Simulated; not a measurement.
Timings for C12H24Cl3FeO3: PBE, RPA@PBE and more

C12H24Cl3FeO3 has 43 atoms, and is taken here as neutral and with spin multiplicity 4, which need not be its ground state. A run at the RPA@PBE/def2-SVP level (415 basis functions) needed 17 s, on one NVIDIA H100 GPU and 2 threads of an AMD EPYC 7R13 (Zen 3), building on an earlier run.

Neighbour distances include: Fe–Cl 2.21 to 2.30 Å, Fe–O 2.07 to 2.45 Å, C–O 1.45 to 1.47 Å, C–C 1.52 to 1.53 Å. Single points, computed with an electronic-structure code. Settings: unrestricted; no search from other starts; started from an earlier run. Each run used one NVIDIA H100 GPU and 2 threads of an AMD EPYC 7R13 (Zen 3).

Method     Basis                      Energy (hartree)  Correlation energy (hartree)  Wall time  Notes
PBE-D4     def2-TZVP (765 functions)  −3340.51107       –                             11 s       density fitting
r²SCAN-D4  def2-TZVP (765 functions)  −3341.66470       –                             19 s       density fitting
BHLYP-D4   def2-TZVP (765 functions)  −3341.72109       –                             27 s       density fitting
LC-ωPBE    def2-TZVP (765 functions)  −3341.12915       –                             24 s       density fitting
PBE0-D4    def2-TZVP (765 functions)  −3340.68324       –                             21 s       density fitting
B2PLYP     def2-TZVP (765 functions)  −3340.90414       –                             26 s       35 frozen orbitals; density fitting
MP2        def2-SVP (415 functions)   −3335.83142       −2.95395                      17 s       35 frozen orbitals
RPA@PBE    def2-SVP (415 functions)   −3337.48921       −4.89880                      17 s       35 frozen orbitals

No ratio to PBE-D4/def2-TZVP is drawn for the higher levels, because of different settings or a start from an earlier run. ⟨S²⟩ of the unrestricted determinant reaches 4.63, against 3.75 for a pure spin state.

The RPA@PBE/def2-SVP run was launched with:
    dft run in.yaml --threads 2 --pin off --events-out ev --progress --plain --max-ram 32768MiB --backend cuda --devices 0, --max-vram 18GiB

Each time is the wall time of a single run on a host shared with other jobs, which makes it rough. Other jobs may have used the GPU too. The times of the program are those of a development build of December 2026. Results belong to these settings; their convergence is not shown here.
